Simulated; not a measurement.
How long does PBE0 take for C16H27Cl7?

C16H27Cl7 has 50 atoms, and is taken here with a charge of +1 and with spin multiplicity 2. A run at the PBE0-D4/def2-TZVP level (917 basis functions) needed 28 s, on one NVIDIA H100 GPU and 2 threads of an AMD EPYC 7R13 (Zen 3). Every run below took under a minute.

Neighbour distances: C–Cl 1.83 to 1.85 Å, C–C 1.52 to 1.54 Å, C–H 1.11 Å. Single points, run with an electronic-structure code. Settings: def2-TZVP (917 functions); unrestricted; no search from other starts; density fitting. Each run used one NVIDIA H100 GPU and 2 threads of an AMD EPYC 7R13 (Zen 3).

Method      Energy (hartree)  Wall time  Notes
PBE-D4      −3845.30123       20 s       started from an earlier run
PBE0-D4     −3845.61983       28 s
r²SCANh-D4  −3846.79056       31 s       started from an earlier run

No ratio to PBE-D4 is drawn for PBE0-D4 or r²SCANh-D4, because of different settings or a start from an earlier run.

The PBE0-D4 run was launched with:
    dft run in.yaml --threads 2 --pin off --events-out ev --progress --plain --max-ram 32768MiB --backend cuda --devices 0, --max-vram 18GiB

Times are wall-clock times, each measured once on a host shared with other jobs, which makes it rough. Other jobs may have used the GPU too. The times of the program are those of a development build of December 2026. The results hold for the settings shown, and need not be converged.
